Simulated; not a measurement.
What LDA and CCSD(T) cost for C3H8Te

C3H8Te (SMILES CC[Te]C) has 12 atoms, and is taken here as neutral and with spin multiplicity 1. A run at the CCSD(T)/def2-TZVPP level (255 basis functions) took 3.0 min, on 4 threads of an Arm Neoverse V2.

Neighbour distances: C–Te 2.14 to 2.15 Å, C–C 1.51 Å, C–H 1.09 Å. Single points, run with an electronic-structure code. Settings: core potential. Each one ran with 4 threads of an Arm Neoverse V2.

Method     Basis                       Energy (hartree)  Correlation energy (hartree)  HOMO–LUMO gap (eV)  Dipole (D)  Wall time  Notes
LDA        def2-TZVPP (255 functions)  −385.65835        –                             3.30                –           1.1 s
revPBE-D4  def2-TZVPP (255 functions)  −387.23324        –                             3.40                –           1.6 s
B97M-V     def2-TZVPP (255 functions)  −387.19018        –                             3.76                –           8.0 s
r²SCAN-D4  def2-TZVPP (255 functions)  −387.22677        –                             3.80                1.49        3.8 s      also forces
BHLYP-D4   def2-TZVPP (255 functions)  −387.07026        –                             6.91                –           3.3 s
HSE06-D4   def2-TZVPP (255 functions)  −387.05569        –                             4.44                –           2.5 s
PBE0-D4    def2-TZVPP (255 functions)  −387.06578        –                             5.21                –           2.3 s
B2PLYP     def2-TZVPP (255 functions)  −386.90270        –                             –                   –           4.4 s      7 frozen orbitals
MP2        def2-QZVPP (493 functions)  −386.50730        −1.20102                      –                   –           18 s       7 frozen orbitals
RPA@PBE    def2-TZVPP (255 functions)  −386.77471        −1.51777                      –                   –           5.5 s      7 frozen orbitals
CCSD(T)    def2-TZVPP (255 functions)  −386.35393        −1.05555                      –                   –           3.0 min    7 frozen orbitals

With matching settings and hardware, B2PLYP/def2-TZVPP took about 4.2 times as long as LDA/def2-TZVPP, RPA@PBE/def2-TZVPP about 5.2 times and CCSD(T)/def2-TZVPP about 170 times. No ratio to LDA/def2-TZVPP is drawn for r²SCAN-D4/def2-TZVPP or MP2/def2-QZVPP, since the runs differ in settings.

The CCSD(T)/def2-TZVPP run was launched with:
    dft run in.yaml --threads 4 --pin off --events-out ev --progress --plain --max-ram 10444MiB

Times are wall-clock times, each measured once on a host shared with other jobs, which makes it rough. The times of the program are those of a development build of December 2026. Unless noted, its times include a search for a lower state from other starts. The results hold for the settings shown, and need not be converged.
